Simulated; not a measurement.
The cost of calculations on C3H7FO

C3H7FO (SMILES OCCCF) has 12 atoms, and is taken here as neutral and with spin multiplicity 1. A run at the CCSD(T)/def2-TZVPP level (253 basis functions) took 3.7 min, on 4 threads of an Arm Neoverse V1.

Neighbour distances include: C–F 1.39 Å, C–O 1.41 Å, C–C 1.51 Å, O–H 0.96 Å. Single points, computed with an electronic-structure code. Hardware for each run: 4 threads of an Arm Neoverse V1.

Method     Basis                       Energy (hartree)  Correlation energy (hartree)  HOMO–LUMO gap (eV)  Dipole (D)  Wall time  Notes
PBE-D4     def2-TZVPP (253 functions)  −293.37727        –                             6.46                1.30        2.6 s      also forces
r²SCAN-D4  def2-TZVPP (253 functions)  −293.55894        –                             7.62                1.34        5.5 s      also forces
B3LYP-D4   def2-TZVPP (253 functions)  −293.72969        –                             8.41                1.38        4.5 s      also forces
PBE0-D4    def2-TZVPP (253 functions)  −293.39627        –                             9.04                –           2.9 s
ωB97X-V    def2-TZVPP (253 functions)  −293.62015        –                             13.49               –           7.5 s
B2PLYP     def2-TZVPP (253 functions)  −293.49633        –                             –                   –           5.5 s      5 frozen orbitals
MP2        def2-QZVPP (495 functions)  −293.19291        −1.08601                      –                   –           28 s       5 frozen orbitals
CCSD(T)    def2-TZVPP (253 functions)  −293.17432        −1.08100                      –                   –           3.7 min    5 frozen orbitals

At the same numerical settings on the same kind of machine, r²SCAN-D4/def2-TZVPP took about 2.1 times as long as PBE-D4/def2-TZVPP, and B3LYP-D4/def2-TZVPP about 1.7 times. No ratio to PBE-D4/def2-TZVPP is drawn for the other higher levels, since the runs differ in settings.

The CCSD(T)/def2-TZVPP run was launched with:
    dft run in.yaml --threads 4 --pin off --events-out ev --progress --plain --max-ram 10444MiB

Times are wall-clock times, each measured once on a host shared with other jobs, which makes it rough. The program was a development build of December 2026, and later builds may differ in speed. Unless noted, its times include a search for a lower state from other starts. Results belong to these settings; their convergence is not shown here.
